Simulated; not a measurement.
# What HF and r²SCAN cost for ZnSiNH2Cl

ZnSiNH2Cl (SMILES [SiH][NH][Zn][Cl]) has 6 atoms, and is taken here as neutral and with spin multiplicity 1. A run at the r²SCAN-D4/def2-SVP level (91 basis functions) took 1.8 s, on 2 threads of an Arm Neoverse V2.

Neighbour distances include: Zn–Cl 2.14 Å, Zn–N 1.94 Å, Si–N 1.68 Å, Si–H 1.48 Å. Single points, run with an electronic-structure code. Each run used 2 threads of an Arm Neoverse V2.

| Method | Basis | Energy (hartree) | HOMO–LUMO gap (eV) | Wall time | Notes |
| --- | --- | --- | --- | --- | --- |
| r²SCAN-D4 | def2-SVP (91 functions) | −2584.43823 | 2.35 | 1.8 s | no search from other starts |
| HF | STO-3G (43 functions) | −2552.39496 | – | 0.52 s |  |

No cost ratio is given, since the runs differ in settings.

The r²SCAN-D4/def2-SVP run was launched with `dft run input.yaml --threads 2 --pin off --max-ram 4350MiB --events-out events.jsonl --progress --plain --runs-dir runs`.

Times are wall-clock times, each measured once on a shared host, where other jobs can slow it. The program was a development build of December 2026, and later builds may differ in speed. Unless noted, its times include a search for a lower state from other starts. Results belong to these settings; their convergence is not shown here.
